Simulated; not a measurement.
What PBE and CCSDT(Q) cost for AlSiNH

AlSiNH has 4 atoms, and is taken here with a charge of +1 and with spin multiplicity 5, which need not be its ground state. A run at the CCSDT(Q)/cc-pVDZ level (55 basis functions) needed 88 s, on 1 thread of an AMD EPYC 7B13 (Zen 3). Every run below took under five minutes.

Neighbour distances: Al–Si 2.36 Å, Al–N 1.73 Å, N–H 1.01 Å. Single points, computed with an electronic-structure code. Each one ran with 1 thread of an AMD EPYC 7B13 (Zen 3).

Method           Basis                   Energy (hartree)  Correlation energy (hartree)  Wall time  Notes
PBE              cc-pVDZ (55 functions)  −586.47804        –                             3.1 s      unrestricted
revPBE           cc-pVDZ (55 functions)  −586.70569        –                             2.3 s      unrestricted
r²SCAN           cc-pVDZ (55 functions)  −586.74903        –                             5.5 s      unrestricted; also forces
HF               cc-pVDZ (55 functions)  −585.52570        –                             1.8 s      unrestricted
B3LYP            cc-pVDZ (55 functions)  −586.85825        –                             2.9 s      unrestricted
BHLYP            cc-pVDZ (55 functions)  −586.80075        –                             2.2 s      unrestricted
ωB97M-V          cc-pVDZ (55 functions)  −586.76820        –                             12 s       unrestricted; also forces
B2PLYP           cc-pVDZ (55 functions)  −586.53010        –                             3.8 s      11 frozen orbitals; unrestricted
MP2              cc-pVDZ (55 functions)  −585.73819        −0.21831                      3.5 s      11 frozen orbitals; restricted open-shell; also forces
RPA@PBE          cc-pVDZ (55 functions)  −585.90853        −0.41732                      3.6 s      11 frozen orbitals; unrestricted
SC-NEVPT2(12,8)  6-31G (37 functions)    −585.54003        –                             1.4 s      frozen core; restricted open-shell; also forces
CCSD(T)          cc-pVDZ (55 functions)  −585.78129        −0.25559                      14 s       11 frozen orbitals; unrestricted; also forces
CCSDT(Q)         cc-pVDZ (55 functions)  −585.78389        −0.25818                      88 s       11 frozen orbitals; unrestricted

No ratio to PBE/cc-pVDZ is drawn for the higher levels, because of different settings or searches for a lower state. CCSDT(Q)/cc-pVDZ lies 2.60 millihartree below CCSD(T)/cc-pVDZ.

The CCSDT(Q)/cc-pVDZ run was launched with:
    dft run in.yaml --threads 1 --pin off --events-out ev --progress --plain --max-ram 2393MiB

Each time is the wall time of a single run on a host shared with other jobs, which makes it rough. The times of the program are those of a development build of December 2026. Unless noted, its times include a search for a lower state from other starts. Results belong to these settings; their convergence is not shown here.
